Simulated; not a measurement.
# C2H6SSn at 11 levels of theory: results, times and hardware

C2H6SSn (SMILES C1[CH2][SnH2][S]1) has 10 atoms, and is taken here as neutral and with spin multiplicity 1. A run at the CCSD(T)/def2-TZVPP level (238 basis functions) needed 52 s, on 4 threads of an AMD EPYC 9R45 (Zen 5). Every run below took under a minute.

Neighbour distances include: Sn–S 2.41 Å, Sn–C 2.15 Å, C–S 1.85 Å, C–C 1.53 Å. Single points, computed with an electronic-structure code. Settings: core potential. Each run used 4 threads of an AMD EPYC 9R45 (Zen 5).

| Method | Basis | Energy (hartree) | Correlation energy (hartree) | HOMO–LUMO gap (eV) | Dipole (D) | Wall time | Notes |
| --- | --- | --- | --- | --- | --- | --- | --- |
| LDA | def2-TZVPP (238 functions) | −689.87780 | – | 3.58 | – | 0.70 s |  |
| BLYP-D4 | def2-TZVPP (238 functions) | −692.25269 | – | 3.65 | – | 1.1 s |  |
| B97M-V | def2-TZVPP (238 functions) | −692.24930 | – | 4.20 | – | 3.9 s |  |
| r²SCAN-D4 | def2-TZVPP (238 functions) | −692.34859 | – | 4.22 | 2.44 | 2.1 s | also forces |
| HSE06-D4 | def2-TZVPP (238 functions) | −692.10625 | – | 4.88 | – | 1.6 s |  |
| PBE0-D4 | def2-TZVPP (238 functions) | −692.12084 | – | 5.64 | – | 1.4 s |  |
| r²SCAN0-D4 | def2-TZVPP (238 functions) | −692.31040 | – | 5.95 | – | 2.3 s |  |
| B2PLYP | def2-TZVPP (238 functions) | −691.92686 | – | – | – | 2.7 s | 11 frozen orbitals |
| MP2 | def2-QZVPP (446 functions) | −691.25040 | −1.10019 | – | – | 8.5 s | 11 frozen orbitals |
| RPA@PBE | def2-TZVPP (238 functions) | −691.43020 | −1.35124 | – | – | 2.8 s | 11 frozen orbitals |
| CCSD(T) | def2-TZVPP (238 functions) | −691.05329 | −0.91980 | – | – | 52 s | 11 frozen orbitals |

On like hardware and at like settings, B2PLYP/def2-TZVPP took about 2.5 times as long as BLYP-D4/def2-TZVPP, RPA@PBE/def2-TZVPP about 2.7 times and CCSD(T)/def2-TZVPP about 49 times. No ratio to BLYP-D4/def2-TZVPP is drawn for r²SCAN-D4/def2-TZVPP or MP2/def2-QZVPP, since the runs differ in settings.

The CCSD(T)/def2-TZVPP run was launched with `dft run in.yaml --threads 4 --pin off --events-out ev --progress --plain --max-ram 10444MiB`.

Each time is the wall time of a single run on a shared host, where other jobs can slow it. The times of the program are those of a development build of December 2026. Unless noted, its times include a search for a lower state from other starts. The results hold for the settings shown, and need not be converged.
